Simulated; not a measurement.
How long does r²SCAN take for C4H4BrFO2?

C4H4BrFO2 (SMILES O=CC(Br)=COCF) has 12 atoms, and is taken here as neutral and with spin multiplicity 1. A run at the r²SCAN-D4/def2-SVP level (150 basis functions) needed 6.6 s, on 2 threads of an Arm Neoverse N1. Every run below took under ten seconds.

Neighbour distances include: C–Br 1.89 Å, C–F 1.37 Å, C–O 1.20 to 1.38 Å, C–C 1.34 to 1.46 Å. Single points, computed with an electronic-structure code. Each run used 2 threads of an Arm Neoverse N1.

Method     Basis                     Energy (hartree)  Wall time  Notes
r²SCAN-D4  def2-SVP (150 functions)  −2978.40299       6.6 s      no search from other starts
HF         STO-3G (57 functions)     −2942.26752       0.76 s

No cost ratio is given, since the runs differ in settings.

The r²SCAN-D4/def2-SVP run was launched with:
    dft run input.yaml --threads 2 --pin off --max-ram 5220MiB --events-out events.jsonl --progress --plain --runs-dir runs

Times are wall-clock times, each measured once on a shared host, where other jobs can slow it. The program was a development build of December 2026, and later builds may differ in speed. Unless noted, its times include a search for a lower state from other starts. Results belong to these settings; their convergence is not shown here.
